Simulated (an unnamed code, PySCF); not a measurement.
# Timings for C3H10BNO2: PBE, PBE0 and more

C3H10BNO2 (SMILES CNB(OC)OC) has 17 atoms, and is taken here as neutral and with spin multiplicity 1. A TDDFT calculation at the PBE0/def2-SVPD level (226 basis functions) took 37 s in PySCF, on 1 thread of an Arm Neoverse V1.

Neighbour distances include: C–O 1.40 to 1.41 Å, C–N 1.44 Å, B–O 1.37 to 1.38 Å, B–N 1.41 Å. TDDFT calculations with polarisability, computed with PySCF 2.14.0 (with in-house routines). Settings: def2-SVPD (226 functions); density fitting. Each one ran with 1 thread of an Arm Neoverse V1.

| Method | Lowest singlet excitation (eV) | HOMO–LUMO gap (eV) | Wall time | Notes |
| --- | --- | --- | --- | --- |
| PBE | 5.18 | 5.16 | 39 s | 3 singlets and 5 triplets; Tamm–Dancoff |
| PBE0 | 5.99 | 7.19 | 37 s | 6 singlets and 2 triplets |

No ratio is drawn from the two times, since the runs differ in settings.

Neighbour distances include: C–O 1.40 to 1.41 Å, C–N 1.44 Å, B–O 1.37 to 1.38 Å, B–N 1.41 Å. Single point, run with the unnamed code. Settings: def2-SVP (148 functions); no search from other starts. r²SCAN-D4 result: energy −350.03824 hartree.

The r²SCAN-D4/def2-SVP run was launched with `dft run input.yaml --threads 4 --pin off --max-ram 7830MiB --events-out events.jsonl --progress --plain --runs-dir runs`.

Each time is the wall time of a single run on a host shared with other jobs, which makes it rough. The results hold for the settings shown, and need not be converged.
